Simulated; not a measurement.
# The cost of calculations on Si2H3O2Cl2F

Si2H3O2Cl2F (SMILES O[SiH](Cl)O[SiH](F)Cl) has 10 atoms, and is taken here as neutral and with spin multiplicity 1. A run at the CCSD(T)/def2-TZVPP level (303 basis functions) needed 4.6 s, on one NVIDIA H100 GPU and 2 threads of an AMD EPYC 7R13 (Zen 3). Every run below took under ten seconds.

Neighbour distances include: Si–Cl 2.03 Å, Si–F 1.59 Å, Si–O 1.61 to 1.63 Å, Si–H 1.47 Å. Single points, computed with an electronic-structure code. Each one ran with one NVIDIA H100 GPU and 2 threads of an AMD EPYC 7R13 (Zen 3).

| Method | Basis | Energy (hartree) | Correlation energy (hartree) | HOMO–LUMO gap (eV) | Dipole (D) | Wall time | Notes |
| --- | --- | --- | --- | --- | --- | --- | --- |
| PBE-D4 | def2-TZVPP (303 functions) | −1751.05864 | – | 7.42 | 1.96 | 3.3 s | also forces |
| r²SCAN-D4 | def2-TZVPP (303 functions) | −1751.76785 | – | 8.36 | 2.06 | 2.3 s | also forces |
| PBE0-D4 | def2-TZVPP (303 functions) | −1751.19132 | – | 9.76 | – | 2.3 s |  |
| ωB97M-V | def2-TZVPP (303 functions) | −1751.84550 | – | 13.53 | 2.06 | 3.3 s | also forces |
| ωB97X-V | def2-TZVPP (303 functions) | −1751.67323 | – | 14.14 | – | 2.4 s |  |
| B2PLYP | def2-TZVPP (303 functions) | −1751.34635 | – | – | – | 2.2 s | 23 frozen orbitals |
| MP2 | def2-QZVPP (541 functions) | −1749.80413 | −1.44543 | – | – | 3.2 s | 23 frozen orbitals |
| CCSD(T) | def2-TZVPP (303 functions) | −1749.72168 | −1.42027 | – | – | 4.6 s | 23 frozen orbitals |

No ratio to PBE-D4/def2-TZVPP is drawn for the higher levels, because of different settings or a GPU on a shared host.

The CCSD(T)/def2-TZVPP run was launched with `dft run in.yaml --threads 2 --pin off --events-out ev --progress --plain --max-ram 31744MiB --backend cuda --devices 0, --max-vram 18GiB`.

Each time is the wall time of a single run on a host shared with other jobs, which makes it rough. Other jobs may have used the GPU too. The times of the program are those of a development build of December 2026. Unless noted, its times include a search for a lower state from other starts. The results hold for the settings shown, and need not be converged.
